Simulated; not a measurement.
# What PBE and CCSD(T) cost for MgHOCl

MgHOCl has 4 atoms, and is taken here with a charge of +1 and with spin multiplicity 2. A run at the CCSD(T)/def2-TZVPP level (119 basis functions) took 18 s, on 4 threads of an Arm Neoverse V1.

Neighbour distances: Mg–Cl 2.18 Å, Mg–O 1.75 Å, O–H 0.95 Å. Single points, run with an electronic-structure code. Settings: unrestricted. Each one ran with 4 threads of an Arm Neoverse V1.

| Method | Basis | Energy (hartree) | Correlation energy (hartree) | Wall time | Notes |
| --- | --- | --- | --- | --- | --- |
| PBE-D4 | def2-TZVPP (119 functions) | −735.50331 | – | 14 s |  |
| r²SCAN-D4 | def2-TZVPP (119 functions) | −735.79945 | – | 29 s |  |
| B3LYP-D4 | def2-TZVPP (119 functions) | −735.92288 | – | 9.5 s |  |
| PBE0-D4 | def2-TZVPP (119 functions) | −735.54277 | – | 6.0 s |  |
| ωB97M-V | def2-TZVPP (119 functions) | −735.80738 | – | 48 s |  |
| B2PLYP | def2-TZVPP (119 functions) | −735.62180 | – | 15 s | 7 frozen orbitals |
| MP2 | def2-QZVPP (220 functions) | −735.04124 | −0.63667 | 41 s | 7 frozen orbitals |
| CCSD(T) | def2-TZVPP (119 functions) | −734.98769 | −0.60997 | 18 s | 7 frozen orbitals |

No ratio to PBE-D4/def2-TZVPP is drawn for the higher levels, because of different settings or searches for a lower state.

The CCSD(T)/def2-TZVPP run was launched with `dft run in.yaml --threads 4 --pin off --events-out ev --progress --plain --max-ram 10444MiB`.

Each time is the wall time of a single run on a host shared with other jobs, which makes it rough. The times of the program are those of a development build of December 2026. Unless noted, its times include a search for a lower state from other starts. The results hold for the settings shown, and need not be converged.
